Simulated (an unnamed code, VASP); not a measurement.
# The cost of calculations on Ti16CuO32

The system is a supercell of composition Ti16CuO32 with a charge of +1 per cell. A run at the HSE06 level (49 atoms, 1×1×1 shifted k mesh) took 20 s in the unnamed code, on one NVIDIA H100 GPU and 4 threads of an AMD EPYC 7R13 (Zen 3).

Cell: 49 atoms, edges of 9.183, 9.183 and 5.878 Å, angles of 90°, 10.12 Å³ per atom. Single points with forces, populations and analysis of states, run with the unnamed code. Settings: a 1×1×1 shifted k mesh; no spin polarisation; symmetry off. Each one ran with one NVIDIA H100 GPU and 4 threads of an AMD EPYC 7R13 (Zen 3).
- r²SCAN (plane waves to 500 eV with PAW): 6.9 s; gap 1.33 eV, largest force 0.091 eV/Å
- HSE06 (plane waves to 420 eV with PAW): 20 s; gap 2.50 eV, largest force 0.403 eV/Å

No ratio is drawn from the two times, since the runs differ in settings.

The cell is the same as above. Single points with forces and stress, run with VASP 6.6.1. Settings: plane waves to 520 eV with PAW (Cu, O, Ti_sv); a 1×1×1 shifted k mesh; no spin polarisation; symmetry off. Hardware for each run: 1 MPI rank on an AMD EPYC (Zen 5).
- PBEsol: largest force 0.069 eV/Å
- HSE06 (PRECFOCK = Fast): largest force 0.435 eV/Å

The HSE06 (unnamed code) run was launched with `dft run in.yaml --threads 4 --pin off --max-ram 38950MiB --runs-dir r --events-out ev --progress --plain --backend cuda --devices 0, --max-vram 37GiB`.

Times are wall-clock times, each measured once on a shared host, where other jobs can slow it. Other jobs may have used the GPU too. The times of the unnamed code are those of a development build of December 2026. Gaps lie between the cell's highest filled and lowest empty level on the k mesh. The 1×1×1 mesh is coarse, and a denser one would cost more. Results belong to these settings; their convergence is not shown here.
